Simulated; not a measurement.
# Sn36Se35 at 3 levels of theory: results, times and hardware

The system is a supercell of composition Sn36Se35 with a charge of −1 per cell. A run at the HSE06 level (71 atoms, 1×1×1 shifted k mesh) finished in 2.7 min, on one NVIDIA H100 GPU and 4 threads of an AMD EPYC 7R13 (Zen 3), building on an earlier run.

Cell: 71 atoms, edges of 11.812, 12.624 and 13.676 Å, angles of 90°, 28.72 Å³ per atom. Single points with forces, run with an electronic-structure code. Settings: spin-polarised; total moment held. Each one ran with one NVIDIA H100 GPU and 4 threads of an AMD EPYC 7R13 (Zen 3).

| Method | Basis | k mesh | Gap (eV) | Largest force (eV/Å) | Net moment (μB) | Wall time | Notes |
| --- | --- | --- | --- | --- | --- | --- | --- |
| PBE | PAW (an earlier set), 420 eV | 2×2×2 shifted | 0.12 | 0.077 | 1.00 | 60 s | started from an earlier run; also populations, field gradients and analysis of states |
| r²SCAN | PAW (an earlier set), 500 eV | 1×1×1 shifted | 0.44 | 0.269 | 1.00 | 17 s |  |
| HSE06 | PAW (an earlier set), 420 eV | 1×1×1 shifted | – | 0.255 | – | 2.7 min | started from an earlier run; also populations, field gradients and analysis of states |

No ratio to PBE is drawn for r²SCAN or HSE06, since the runs differ in settings. At one k point in this cell, the results of HSE06 may be off.

Each time is the wall time of a single run on a shared host, where other jobs can slow it. Other jobs may have used the GPU too. The times of the program are those of a development build of December 2026. With spin, its times can include a search for a lower state. Gaps lie between the cell's highest filled and lowest empty level on the k mesh. Results belong to these settings; their convergence is not shown here.
